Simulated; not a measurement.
# CH6BBrOSi: results and run times by method

CH6BBrOSi (SMILES BO[SiH](C)Br) has 11 atoms, and is taken here as neutral and with spin multiplicity 1. A run at the CCSD(T)/def2-TZVPP level (267 basis functions) took 3.0 min, on 4 threads of an Intel Xeon Platinum 8488C (Sapphire Rapids). Every run below took under five minutes.

Neighbour distances include: Si–Br 2.22 Å, Si–O 1.64 Å, Si–C 1.85 Å, B–O 1.35 Å. Single points, run with an electronic-structure code. Each one ran with 4 threads of an Intel Xeon Platinum 8488C (Sapphire Rapids).

| Method | Basis | Energy (hartree) | Correlation energy (hartree) | HOMO–LUMO gap (eV) | Dipole (D) | Wall time | Notes |
| --- | --- | --- | --- | --- | --- | --- | --- |
| PBE-D4 | def2-TZVPP (267 functions) | −3004.92545 | – | 5.33 | 1.84 | 2.3 s | also forces |
| r²SCAN-D4 | def2-TZVPP (267 functions) | −3005.52641 | – | 6.08 | 1.82 | 3.7 s | also forces |
| B3LYP-D4 | def2-TZVPP (267 functions) | −3005.72073 | – | 7.18 | 1.75 | 4.7 s | also forces |
| PBE0-D4 | def2-TZVPP (267 functions) | −3005.06260 | – | 7.69 | – | 3.0 s |  |
| ωB97X-V | def2-TZVPP (267 functions) | −3005.32370 | – | 12.21 | – | 7.5 s |  |
| B2PLYP | def2-TZVPP (267 functions) | −3005.02953 | – | – | – | 5.5 s | 17 frozen orbitals |
| MP2 | def2-QZVPP (510 functions) | −3003.81761 | −1.27021 | – | – | 23 s | 17 frozen orbitals |
| CCSD(T) | def2-TZVPP (267 functions) | −3003.46308 | −0.98145 | – | – | 3.0 min | 17 frozen orbitals |

At the same numerical settings on the same kind of machine, r²SCAN-D4/def2-TZVPP took about 1.6 times as long as PBE-D4/def2-TZVPP, and B3LYP-D4/def2-TZVPP about 2.1 times. No ratio to PBE-D4/def2-TZVPP is drawn for the other higher levels, since the runs differ in settings.

The CCSD(T)/def2-TZVPP run was launched with `dft run in.yaml --threads 4 --pin off --events-out ev --progress --plain --max-ram 10444MiB`.

Each time is the wall time of a single run on a shared host, where other jobs can slow it. The program was a development build of December 2026, and later builds may differ in speed. Unless noted, its times include a search for a lower state from other starts. The results hold for the settings shown, and need not be converged.
